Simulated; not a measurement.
# Timings for ZrPt2: PBEsol and r²SCAN

The system is a crystal of composition ZrPt2. A relaxation of cell and atoms at the r²SCAN level (6 atoms, 8×8×8 k mesh) took 21 s, on 1 thread of an AMD EPYC 9R45 (Zen 5).

Starting cell: 6 atoms, space group Fd-3m, edges of 5.286 Å, angles of 60°, 17.41 Å³ per atom. Relaxation of cell and atoms, run with an electronic-structure code. Settings: plane waves to 500 eV with PAW; an 8×8×8 k mesh; no spin polarisation. r²SCAN took 21 s on 1 thread of an AMD EPYC 9R45 (Zen 5). Result: relaxed volume 17.42 Å³/atom, no gap.

Starting cell: 6 atoms, space group Fd-3m, edges of 5.250 Å, angles of 60°, 17.05 Å³ per atom. Relaxation of cell and atoms, computed with an electronic-structure code. Settings: plane waves to 420 eV with PAW; an 8×8×8 k mesh; no spin polarisation. PBEsol took 36 s on 1 thread of an Arm Neoverse V2. Result: relaxed volume 17.11 Å³/atom, no gap.

The r²SCAN run was launched with `dft run input.yaml --threads 1 --pin off --max-ram 2560MiB --backend cpu --events-out ev --progress --plain --runs-dir out`.

Times are wall-clock times, each measured once on a shared host, where other jobs can slow it. The times of the program are those of a development build of December 2026. Results belong to these settings; their convergence is not shown here.
